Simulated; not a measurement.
# Timings for CH6GaN: r²SCAN, CCSD(T) and more

CH6GaN (SMILES [CH2]1[NH2+][GaH2-]1) has 9 atoms, and is taken here as neutral and with spin multiplicity 1. A run at the CCSD(T)/def2-TZVP level (146 basis functions) finished in 25 s, on 2 threads of an Intel Xeon at 2.7 GHz. Every run below took under a minute.

Neighbour distances include: Ga–N 2.10 Å, Ga–C 1.98 Å, C–N 1.54 Å, Ga–H 1.54 Å. Single points, run with an electronic-structure code. Each run used 2 threads of an Intel Xeon at 2.7 GHz.
- r²SCAN-D4 (def2-SVP, 90 functions; no search from other starts): 1.2 s; energy −2020.90370 hartree
- HF (STO-3G, 34 functions): 0.28 s; energy −1995.50469 hartree

No ratio is drawn from the two times, since the runs differ in settings.

Another geometry was used too. Neighbour distances include: Ga–N 2.19 Å, Ga–C 1.99 Å, C–N 1.51 Å, Ga–H 1.57 Å. Single point, run with an electronic-structure code. Settings: def2-TZVP (146 functions). CCSD(T) (11 frozen orbitals) took 25 s on 2 threads of an Intel Xeon at 2.7 GHz. Result: energy −2019.72679 hartree, correlation energy −0.66887 hartree.

The CCSD(T)/def2-TZVP run was launched with `dft run input.yaml --threads 2 --pin off --max-ram 4350MiB --events-out events.jsonl --progress --plain --runs-dir runs`.

Times are wall-clock times, each measured once on a shared host, where other jobs can slow it. The program was a development build of December 2026, and later builds may differ in speed. Unless noted, its times include a search for a lower state from other starts. Results belong to these settings; their convergence is not shown here.
